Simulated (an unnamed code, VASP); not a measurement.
# Cd5ZnTeSe5: PBEsol and HSE06

The system is an interface cell of composition Cd5ZnTeSe5. A run at the HSE06 level (12 atoms, 4×4×1 k mesh) took 5.6 min in the unnamed code, on 7 threads of an Arm Neoverse V2.

Cell: 12 atoms, edges of 4.289, 4.289 and 18.289 Å, angles of 90°. Single point with forces, populations and analysis of states, computed with the unnamed code. Settings: plane waves to 420 eV with PAW; a 4×4×1 k mesh; no spin polarisation. HSE06 took 5.6 min on 7 threads of an Arm Neoverse V2. Result: gap 1.40 eV, largest force 0.040 eV/Å.

The cell is the same as above. Single point with forces and stress, run with VASP 6.6.1. Settings: plane waves to 400 eV with PAW (Cd, Se, Te, Zn); a 6×6×1 k mesh; no spin polarisation; PBEsol. Result: gap 0.39 eV, largest force 0.021 eV/Å.

A busy host probably lengthened the run of PBEsol.

The HSE06 run was launched with `dft run in.yaml --threads 7 --pin off --max-ram 13300MiB --runs-dir r --events-out ev --progress --plain`.

Times are wall-clock times, each measured once on a shared host, where other jobs can slow it. The unnamed code was a development build of December 2026, and later builds may differ in speed. Gaps lie between the cell's highest filled and lowest empty level on the k mesh. Results belong to these settings; their convergence is not shown here.
